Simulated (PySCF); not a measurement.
# The cost of calculations on C3H12N2Si2

C3H12N2Si2 has 19 atoms, and is taken here as neutral and with spin multiplicity 1. A TDDFT calculation at the B3LYP/def2-SVPD level (244 basis functions) took 78 s in PySCF, on 1 thread of an Arm Neoverse V2. Every run below took under five minutes.

Neighbour distances include: Si–Si 2.61 Å, Si–N 1.74 Å, C–N 1.43 Å, C–C 1.52 to 1.53 Å. TDDFT calculation with polarisability, computed with PySCF 2.14.0 (with in-house routines). Settings: def2-SVPD (244 functions); density fitting. B3LYP (8 singlets and 3 triplets) took 78 s on 1 thread of an Arm Neoverse V2. Result: lowest singlet excitation 4.51 eV, HOMO–LUMO gap 5.55 eV.

Neighbour distances include: Si–Si 2.61 Å, Si–N 1.74 Å, C–N 1.43 Å, C–C 1.52 to 1.53 Å. NMR calculation with field gradients, computed with PySCF 2.14.0 (with in-house routines). Settings: pcSseg-1 (193 functions); density fitting. PBE0 took 63 s on 1 thread of an Arm Neoverse N1. Result: mean C shielding 155.8 ppm, mean H shielding 28.85 ppm, HOMO–LUMO gap 6.12 eV.

Times are wall-clock times, each measured once on a host shared with other jobs, which makes it rough. Results belong to these settings; their convergence is not shown here.
